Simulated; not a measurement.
# TiAgHg2 at 3 levels of theory: results, times and hardware

The system is a crystal of composition TiAgHg2. A relaxation of cell and atoms at the r²SCAN level (4 atoms, 8×8×8 k mesh) needed 1.9 min, on 2 threads of an AMD EPYC 9R14 (Zen 4). Every run below took under five minutes.

Starting cell: 4 atoms, space group P4/mmm, edges of 4.150, 4.150 and 4.060 Å, angles of 90°, 17.48 Å³ per atom. Relaxations of cell and atoms, computed with an electronic-structure code. Settings: no spin polarisation.
- PBE (plane waves to 420 eV with PAW; 4×4×4 mesh): 2.0 min on 1 thread of an Intel Xeon at 2.5 GHz (Skylake/Cascade Lake); relaxed volume 19.55 Å³/atom, no gap
- PBEsol (plane waves to 420 eV with PAW; 10×10×10 mesh): 3.7 min on 1 thread of an Intel Xeon Platinum 8488C (Sapphire Rapids); relaxed volume 18.52 Å³/atom, no gap
- r²SCAN (plane waves to 500 eV with PAW (an earlier set); 8×8×8 mesh): 1.9 min on 2 threads of an AMD EPYC 9R14 (Zen 4); relaxed volume 19.12 Å³/atom, no gap

No ratio to PBE is drawn for r²SCAN, since the runs differ in hardware and settings.

The r²SCAN run was launched with `dft run input.yaml --threads 2 --pin off --max-ram 5632MiB --backend cpu --events-out ev --progress --plain --runs-dir out`.

Each time is the wall time of a single run on a shared host, where other jobs can slow it. The times of the program are those of a development build of December 2026. The results hold for the settings shown, and need not be converged.
